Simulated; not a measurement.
# The cost of calculations on Ga3S2

The system is a crystal of composition Ga3S2. A run at the r²SCAN level (5 atoms, 12×12×12 k mesh) took 2.2 min, on 1 thread of an AMD EPYC (Zen 3).

Cell: 5 atoms, space group R-3m, edges of 8.671 Å, angles of 24.7°, 20.00 Å³ per atom. Single points with forces and stress, computed with an electronic-structure code. Settings: a 12×12×12 k mesh; no spin polarisation. Each run used 1 thread of an AMD EPYC (Zen 3).
- PBE (plane waves to 420 eV with PAW; also bands on a path, DOS, Bader charges and populations): 3.1 min; no gap, pressure 0.0 GPa, largest force 0.001 eV/Å
- r²SCAN (plane waves to 500 eV with PAW): 2.2 min; no gap, pressure −2.0 GPa, largest force 0.113 eV/Å

No ratio is drawn from the two times, since the runs differ in settings.

The r²SCAN run was launched with `dft run input.yaml --threads 1 --pin off --max-ram 2560MiB --backend cpu --events-out ev --progress --plain --runs-dir out`.

Each time is the wall time of a single run on a host shared with other jobs, which makes it rough. The times of the program are those of a development build of December 2026. Results belong to these settings; their convergence is not shown here.
